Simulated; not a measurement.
# C6H8: results and run times by method

C6H8 (SMILES C=C1CC=CC1) has 14 atoms, and is taken here as neutral and with spin multiplicity 1. A run at the r²SCAN-D4/def2-SVP level (124 basis functions) took 1.2 s, on 2 threads of an AMD EPYC 9R45 (Zen 5). Every run below took under ten seconds.

Neighbour distances: C–C 1.32 to 1.51 Å, C–H 1.08 to 1.09 Å. Single points, computed with an electronic-structure code. Hardware for each run: 2 threads of an AMD EPYC 9R45 (Zen 5).

| Method | Basis | Energy (hartree) | Wall time | Notes |
| --- | --- | --- | --- | --- |
| r²SCAN-D4 | def2-SVP (124 functions) | −233.09127 | 1.2 s | no search from other starts |
| HF | STO-3G (38 functions) | −229.03276 | 0.16 s |  |

No cost ratio is given, since the runs differ in settings.

The r²SCAN-D4/def2-SVP run was launched with `dft run input.yaml --threads 2 --pin off --max-ram 4350MiB --events-out events.jsonl --progress --plain --runs-dir runs`.

Times are wall-clock times, each measured once on a shared host, where other jobs can slow it. The times of the program are those of a development build of December 2026. Unless noted, its times include a search for a lower state from other starts. Results belong to these settings; their convergence is not shown here.
